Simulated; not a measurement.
What PBE and r²SCAN cost for SrPtCd

The system is a crystal of composition SrPtCd. A relaxation of cell and atoms at the r²SCAN level (12 atoms, 4×7×4 k mesh) needed 2.8 min, on 4 threads of an Intel Xeon Platinum 8488C (Sapphire Rapids).

Starting cell: 12 atoms, space group Pnma, edges of 7.575, 4.477 and 8.638 Å, angles of 90°, 24.41 Å³ per atom. Relaxation of cell and atoms, run with an electronic-structure code. Settings: plane waves to 500 eV with PAW (an earlier set); a 4×7×4 k mesh; no spin polarisation. r²SCAN took 2.8 min on 4 threads of an Intel Xeon Platinum 8488C (Sapphire Rapids). Result: relaxed volume 24.26 Å³/atom, no gap.

Starting cell: 12 atoms, space group Pnma, edges of 7.551, 4.485 and 8.643 Å, angles of 90°, 24.39 Å³ per atom. Relaxation of cell and atoms, computed with an electronic-structure code. Settings: plane waves to 420 eV with PAW; a 6×8×6 k mesh; no spin polarisation. PBE took 13 min on 1 thread of an Arm Neoverse V1. Result: relaxed volume 24.92 Å³/atom, no gap.

The r²SCAN run was launched with:
    dft run input.yaml --threads 4 --pin off --max-ram 10240MiB --backend cpu --events-out ev --progress --plain --runs-dir out

Each time is the wall time of a single run on a shared host, where other jobs can slow it. The program was a development build of December 2026, and later builds may differ in speed. The results hold for the settings shown, and need not be converged.
